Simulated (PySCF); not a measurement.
# What PBE and PBE0 cost for C6H9F

C6H9F (SMILES CC(CF)C1=CC1) has 16 atoms, and is taken here as neutral and with spin multiplicity 1. An NMR calculation at the PBE0/pcSseg-1 level (164 basis functions) took 21 s in PySCF, on 1 thread of an Arm Neoverse V1.

Neighbour distances: C–F 1.37 Å, C–C 1.30 to 1.53 Å, C–H 1.06 to 1.10 Å. NMR calculations, computed with PySCF 2.14.0 (with in-house routines). Settings: density fitting. Each run used 1 thread of an Arm Neoverse V1.

| Method | Basis | Mean C shielding (ppm) | Mean H shielding (ppm) | HOMO–LUMO gap (eV) | Wall time | Notes |
| --- | --- | --- | --- | --- | --- | --- |
| PBE | def2-SVP (143 functions) | 131.9 | 29.01 | 5.16 | 17 s | continuum solvent, chloroform |
| CAM-B3LYP | pcSseg-1 (164 functions) | 119.4 | 28.96 | 9.83 | 25 s |  |
| PBE0 | pcSseg-1 (164 functions) | 122.4 | 28.92 | 7.32 | 21 s | also field gradients |

No ratio to PBE/def2-SVP is drawn for CAM-B3LYP/pcSseg-1 or PBE0/pcSseg-1, since the runs differ in settings.

Times are wall-clock times, each measured once on a shared host, where other jobs can slow it. Results belong to these settings; their convergence is not shown here.
